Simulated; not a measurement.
# What PBE0 and CCSD(T) cost for CH5F2Si2

CH5F2Si2 has 10 atoms, and is taken here with a charge of +1 and with spin multiplicity 1. A run at the CCSD(T)/def2-SVP level (103 basis functions) needed 9.0 s, on 2 threads of an Intel Xeon Platinum 8375C (Ice Lake). Every run below took under a minute.

Neighbour distances include: Si–Si 2.50 Å, Si–F 1.58 Å, Si–C 1.81 to 1.90 Å, Si–H 1.48 to 1.71 Å. Single points, run with an electronic-structure code. Each one ran with 2 threads of an Intel Xeon Platinum 8375C (Ice Lake).
- PBE0 (def2-TZVPD, 248 functions; also forces): 14 s; energy −819.25528 hartree, HOMO–LUMO gap 7.94 eV
- MP2 (def2-TZVPP, 247 functions; 13 frozen orbitals): 8.4 s; energy −818.39804 hartree, correlation energy −0.89515 hartree
- CCSD(T) (def2-SVP, 103 functions; 13 frozen orbitals): 9.0 s; energy −817.72811 hartree, correlation energy −0.75257 hartree

No ratio to PBE0/def2-TZVPD is drawn for MP2/def2-TZVPP or CCSD(T)/def2-SVP, since the runs differ in settings.

The CCSD(T)/def2-SVP run was launched with `dft run input.yaml --threads 2 --pin off --max-ram 4350MiB --events-out events.jsonl --progress --plain --runs-dir runs`.

Each time is the wall time of a single run on a shared host, where other jobs can slow it. The times of the program are those of a development build of December 2026. Unless noted, its times include a search for a lower state from other starts. Results belong to these settings; their convergence is not shown here.
